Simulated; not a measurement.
# What PBE and CCSD(T) cost for C4H12IN

C4H12IN (SMILES C[N+](C)(C)C.[I-]) has 18 atoms, and is taken here as neutral and with spin multiplicity 1. A run at the CCSD(T)/def2-SVP level (156 basis functions) took 74 s, on 4 threads of an Arm Neoverse V1, building on an earlier run.

Neighbour distances: C–N 1.49 to 1.51 Å, C–H 1.11 to 1.12 Å. No bond of normal length joins C4H12N and I, which come within 2.65 Å. Single points, run with an electronic-structure code. Settings: no search from other starts; core potential; started from an earlier run. Each one ran with 4 threads of an Arm Neoverse V1.

| Method | Basis | Energy (hartree) | Correlation energy (hartree) | HOMO–LUMO gap (eV) | Dipole (D) | Wall time | Notes |
| --- | --- | --- | --- | --- | --- | --- | --- |
| PBE-D4 | def2-TZVP (277 functions) | −511.86582 | – | 2.89 | – | 4.0 s |  |
| r²SCAN-D4 | def2-TZVP (277 functions) | −512.15086 | – | 3.64 | – | 7.5 s |  |
| HF | def2-TZVP (277 functions) | −509.61964 | – | 9.54 | – | 6.5 s |  |
| B3LYP-D4 | def2-TZVP (277 functions) | −512.29572 | – | 4.14 | – | 6.0 s |  |
| CAM-B3LYP-D4 | def2-TZVP (277 functions) | −512.06106 | – | 6.65 | – | 6.5 s |  |
| PBE0-D4 | def2-TZVP (277 functions) | −511.92692 | – | 4.70 | 13.40 | 9.5 s | also forces |
| MP2 | def2-TZVP (277 functions) | −511.03131 | −1.41166 | – | – | 7.5 s | 9 frozen orbitals |
| RPA@PBE | def2-TZVP (277 functions) | −511.69956 | −2.14356 | – | – | 14 s | 9 frozen orbitals |
| CCSD(T) | def2-SVP (156 functions) | −510.37476 | −0.99416 | – | – | 74 s | 9 frozen orbitals |

No ratio to PBE-D4/def2-TZVP is drawn for the higher levels, because of different settings or a start from an earlier run.

The CCSD(T)/def2-SVP run was launched with `dft run in.yaml --threads 4 --pin off --events-out ev --progress --plain --max-ram 4787MiB`.

Times are wall-clock times, each measured once on a host shared with other jobs, which makes it rough. The program was a development build of December 2026, and later builds may differ in speed. Results belong to these settings; their convergence is not shown here.
